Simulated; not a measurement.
# The cost of calculations on C3H9GeN

C3H9GeN (SMILES C=C[N](C)[GeH3]) has 14 atoms, and is taken here as neutral and with spin multiplicity 1. A run at the CCSD(T)/def2-TZVPP level (298 basis functions) took 14 min, on 4 threads of an Arm Neoverse V2.

Neighbour distances include: Ge–N 1.84 Å, C–N 1.37 to 1.44 Å, C–C 1.34 Å, Ge–H 1.53 to 1.54 Å. Single points, computed with an electronic-structure code. Each one ran with 4 threads of an Arm Neoverse V2.

| Method | Basis | Energy (hartree) | Correlation energy (hartree) | HOMO–LUMO gap (eV) | Dipole (D) | Wall time | Notes |
| --- | --- | --- | --- | --- | --- | --- | --- |
| BLYP-D4 | def2-TZVPP (298 functions) | −2251.51622 | – | 4.23 | – | 2.9 s |  |
| revPBE-D4 | def2-TZVPP (298 functions) | −2251.34367 | – | 4.33 | – | 2.8 s |  |
| B97M-V | def2-TZVPP (298 functions) | −2251.13492 | – | 4.67 | – | 12 s |  |
| r²SCAN-D4 | def2-TZVPP (298 functions) | −2251.41247 | – | 4.78 | 1.50 | 6.5 s | also forces |
| HSE06-D4 | def2-TZVPP (298 functions) | −2251.04794 | – | 5.42 | – | 4.5 s |  |
| PBE0-D4 | def2-TZVPP (298 functions) | −2251.05861 | – | 6.19 | – | 4.1 s |  |
| ωB97X-V | def2-TZVPP (298 functions) | −2251.28436 | – | 10.43 | – | 10 s |  |
| B2PLYP | def2-TZVPP (298 functions) | −2250.99843 | – | – | – | 7.5 s | 13 frozen orbitals |
| MP2 | def2-QZVPP (587 functions) | −2250.03489 | −1.28883 | – | – | 37 s | 13 frozen orbitals |
| RPA@PBE | def2-TZVPP (298 functions) | −2250.23229 | −1.60806 | – | – | 7.5 s | 13 frozen orbitals |
| CCSD(T) | def2-TZVPP (298 functions) | −2249.75920 | −1.06368 | – | – | 14 min | 13 frozen orbitals |

With matching settings and hardware, B2PLYP/def2-TZVPP took about 2.6 times as long as BLYP-D4/def2-TZVPP, RPA@PBE/def2-TZVPP about 2.6 times and CCSD(T)/def2-TZVPP about 290 times. No ratio to BLYP-D4/def2-TZVPP is drawn for r²SCAN-D4/def2-TZVPP or MP2/def2-QZVPP, since the runs differ in settings.

The CCSD(T)/def2-TZVPP run was launched with `dft run in.yaml --threads 4 --pin off --events-out ev --progress --plain --max-ram 11315MiB`.

Times are wall-clock times, each measured once on a host shared with other jobs, which makes it rough. The program was a development build of December 2026, and later builds may differ in speed. Unless noted, its times include a search for a lower state from other starts. Results belong to these settings; their convergence is not shown here.
